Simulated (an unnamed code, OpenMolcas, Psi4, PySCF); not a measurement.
# How long does CCSD(T) take for C2H3F3?

C2H3F3 has 8 atoms, and is taken here with a charge of +1 and with spin multiplicity 2. A run at the CCSD(T)/def2-SVP level (85 basis functions) needed 2.6 min in the unnamed code, on 1 thread of an Arm Neoverse V1. Every run below took under ten minutes.

Neighbour distances: C–F 1.35 to 1.37 Å, C–C 1.51 Å, C–H 1.09 Å. Single points, run with the unnamed code. Settings: def2-SVP (85 functions); unrestricted. Hardware for each run: 1 thread of an Arm Neoverse V1.

| Method | Energy (hartree) | Correlation energy (hartree) | Wall time | Notes |
| --- | --- | --- | --- | --- |
| BLYP | −376.75879 | – | 13 s |  |
| PBE | −376.43928 | – | 12 s |  |
| r²SCAN | −376.63406 | – | 25 s |  |
| HF | −375.01064 | – | 6.6 s |  |
| B3LYP | −376.79643 | – | 18 s |  |
| PBE0 | −376.42072 | – | 18 s |  |
| ωB97M-V | −376.67200 | – | 3.4 min |  |
| B2PLYP | −376.48083 | – | 24 s | 5 frozen orbitals |
| MP2 | −375.84645 | −0.83581 | 12 s | 5 frozen orbitals |
| RPA@PBE | −376.23991 | −1.29272 | 23 s | 5 frozen orbitals |
| CCSD(T) | −375.89375 | −0.88311 | 2.6 min | 5 frozen orbitals |

No ratio to PBE is drawn for the higher levels, because of different settings or searches for a lower state. MP2 gives 95 % of the correlation energy of CCSD(T).

The geometry is the same as above. Single points, run with Psi4 1.11. Settings: def2-SVP (85 functions); unrestricted.

| Method | Energy (hartree) | Correlation energy (hartree) | Notes |
| --- | --- | --- | --- |
| PBE | −376.43928 | – | also forces |
| TPSS | −376.85329 | – | also forces |
| HF | −375.01064 | – | also forces |
| B3LYP | −376.79643 | – | also forces |
| B2PLYP | −376.48081 | – | 5 frozen orbitals; density fitting for correlation |
| MP2 | −375.84645 | −0.83581 | 5 frozen orbitals |
| MP3 | −375.85123 | −0.84059 | 5 frozen orbitals |
| CCSD | −375.87032 | −0.85968 | 5 frozen orbitals |

No ratio to PBE is drawn for the higher levels, since the runs differ in hardware or settings. MP2 gives 97 % of the correlation energy of CCSD.

The geometry is the same as above. Single points, computed with PySCF 2.14.0. Settings: def2-SVP (85 functions); unrestricted. Hardware for each run: 1 thread of an Arm Neoverse V1.

| Method | Energy (hartree) | Correlation energy (hartree) | Notes |
| --- | --- | --- | --- |
| PBE | −376.43928 | – |  |
| r²SCAN | −376.63406 | – |  |
| B3LYP | −376.79643 | – |  |
| B2PLYP | −376.48083 | – | 5 frozen orbitals |
| CCSD(T) | −375.89375 | −0.88311 | 5 frozen orbitals |

The geometry is the same as above. Single points, computed with OpenMolcas 26.06. Settings: def2-SVP (85 functions); unrestricted. Each one ran with 1 thread of an Arm Neoverse V2.

| Method | Energy (hartree) |
| --- | --- |
| PBE | −376.43928 |
| r²SCAN | −376.63406 |
| HF | −375.01064 |
| B3LYP | −376.79643 |

The CCSD(T) (unnamed code) run was launched with `dft run in.yaml --threads 1 --pin off --max-ram 3480MiB --events-out events.jsonl --progress --plain --runs-dir runs`.

Each time is the wall time of a single run on a shared host, where other jobs can slow it. The unnamed code was a development build of December 2026, and later builds may differ in speed. Unless noted, its times include a search for a lower state from other starts. The results hold for the settings shown, and need not be converged.
